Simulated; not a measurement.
# What PBE and CCSD(T) cost for RuAl6

RuAl6 has 7 atoms, and is taken here as neutral and with spin multiplicity 1. A run at the CCSD(T)/def2-SVP level (139 basis functions) finished in 82 s, on 4 threads of an AMD EPYC 7R43 (Zen 3), building on an earlier run. Every run below took under five minutes.

Neighbour distances: Ru–Al 2.34 to 2.46 Å, Al–Al 2.63 to 2.89 Å. Single points, computed with an electronic-structure code. Settings: no search from other starts; core potential; started from an earlier run. Each one ran with 4 threads of an AMD EPYC 7R43 (Zen 3).
- PBE-D4 (def2-TZVP, 262 functions; also forces): 4.5 s; energy −1548.86854 hartree, HOMO–LUMO gap 0.50 eV, dipole 0.40 D
- B97M-V (def2-TZVP, 262 functions): 15 s; energy −1549.21554 hartree, HOMO–LUMO gap 0.67 eV
- r²SCAN-D4 (def2-TZVP, 262 functions): 8.5 s; energy −1549.47885 hartree, HOMO–LUMO gap 0.60 eV
- PBE0-D4 (def2-TZVP, 262 functions): 7.5 s; energy −1548.90161 hartree, HOMO–LUMO gap 1.71 eV
- ωB97M-V (def2-TZVP, 262 functions): 23 s; energy −1549.36433 hartree, HOMO–LUMO gap 4.77 eV
- CCSD(T) (def2-SVP, 139 functions; 30 frozen orbitals): 82 s; energy −1545.94175 hartree, correlation energy −0.97724 hartree

No ratio to PBE-D4/def2-TZVP is drawn for the higher levels, since the runs differ in settings. The T1 diagnostic reaches 0.047, so coupled cluster is less dependable here than usual.

The CCSD(T)/def2-SVP run was launched with `dft run in.yaml --threads 4 --pin off --events-out ev --progress --plain --max-ram 4787MiB`.

Times are wall-clock times, each measured once on a shared host, where other jobs can slow it. The program was a development build of December 2026, and later builds may differ in speed. The results hold for the settings shown, and need not be converged.
